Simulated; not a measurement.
The cost of calculations on Ag2Sn

Ag2Sn has 3 atoms, and is taken here with a charge of +1 and with spin multiplicity 2. A run at the PBE0-D4/def2-TZVP level (130 basis functions) finished in 3.2 s, on 4 threads of an Arm Neoverse V2, building on an earlier run. Every run below took under ten seconds.

Neighbour distances: Ag–Sn 2.67 Å, Ag–Ag 3.18 Å. Single points, run with an electronic-structure code. Settings: def2-TZVP (130 functions); unrestricted; no search from other starts; core potential; started from an earlier run. Each run used 4 threads of an Arm Neoverse V2.

Method     Energy (hartree)  Wall time
PBE-D4     −508.11258        2.1 s
r²SCAN-D4  −508.25544        6.0 s
PBE0-D4    −508.07559        3.2 s

No ratio to PBE-D4 is drawn for r²SCAN-D4 or PBE0-D4, because of a start from an earlier run.

The PBE0-D4 run was launched with:
    dft run in.yaml --threads 4 --pin off --events-out ev --progress --plain --max-ram 3916MiB

Times are wall-clock times, each measured once on a shared host, where other jobs can slow it. The program was a development build of December 2026, and later builds may differ in speed. Results belong to these settings; their convergence is not shown here.
